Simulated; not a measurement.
# Ge2H7F at 2 levels of theory: results, times and hardware

Ge2H7F has 10 atoms, and is taken here as neutral and with spin multiplicity 1. A geometry optimisation at the PBE0/def2-mTZVP level (112 basis functions) took 12 s, on 4 threads of an Arm Neoverse V2.

Neighbour distances at the start: Ge–F 1.71 Å, Ge–H 1.53 to 1.54 Å. No bond of normal length joins GeH3F and GeH4, which come within 2.13 Å. Geometry optimisation, run with an electronic-structure code. Settings: def2-mTZVP (112 functions). PBE0 took 12 s on 4 threads of an Arm Neoverse V2. Result: energy −4257.45694 hartree, dipole 2.18 D.

Neighbour distances at the start: Ge–F 1.77 Å, Ge–H 1.54 to 1.56 Å. No bond of normal length joins GeH3F and GeH4, which come within 1.87 Å. Geometry optimisation, run with an electronic-structure code. Settings: def2-SVP (113 functions). PBE-D4 took 15 s on 4 threads of an Arm Neoverse V1. Result: energy −4256.70519 hartree, dipole 2.15 D.

The PBE0/def2-mTZVP run was launched with `dft run input.yaml --threads 4 --pin off --max-ram 5120MiB --backend cpu --events-out ev --progress --plain --runs-dir out`.

Times are wall-clock times, each measured once on a shared host, where other jobs can slow it. The times of the program are those of a development build of December 2026. Unless noted, its times include a search for a lower state from other starts. The results hold for the settings shown, and need not be converged.
